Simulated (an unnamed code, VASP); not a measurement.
What r²SCAN cost for PdF4

The system is a periodic cell of composition PdF4. A relaxation of cell and atoms at the r²SCAN+rVV10 level (10 atoms, 6×6×6 k mesh) needed 2.0 min in the unnamed code, on 4 threads of an Arm Neoverse V1.

Starting cell: 10 atoms, edges of 5.502, 5.502 and 6.732 Å, angles of 127.5°, 127.5° and 68.3°, 12.83 Å³ per atom. Relaxation of cell and atoms, computed with the unnamed code. Settings: plane waves to 500 eV with PAW; a 6×6×6 k mesh; no spin polarisation. r²SCAN+rVV10 took 2.0 min on 4 threads of an Arm Neoverse V1. Result: relaxed volume 11.64 Å³/atom, gap 0.32 eV.

Another cell: 5 atoms, space group Cmmm, edges of 4.711, 4.711 and 3.156 Å, angles of 90°, 90° and 88.5°, 14.00 Å³ per atom. Single point with forces, stress and fields on a grid, computed with VASP 6.6.1. Settings: plane waves to 600 eV with PAW (F, Pd); a 3×3×4 k mesh; no spin polarisation; PBE. Result: gap 0.05 eV, pressure 0.6 GPa, largest force 0.055 eV/Å.

The r²SCAN+rVV10 run was launched with:
    dft run input.yaml --threads 4 --pin off --max-ram 4608MiB --backend cpu --events-out ev --progress --plain --runs-dir out

Each time is the wall time of a single run on a shared host, where other jobs can slow it. The times of the unnamed code are those of a development build of December 2026. Gaps are read on the k mesh, which can miss the band edges. Results belong to these settings; their convergence is not shown here.
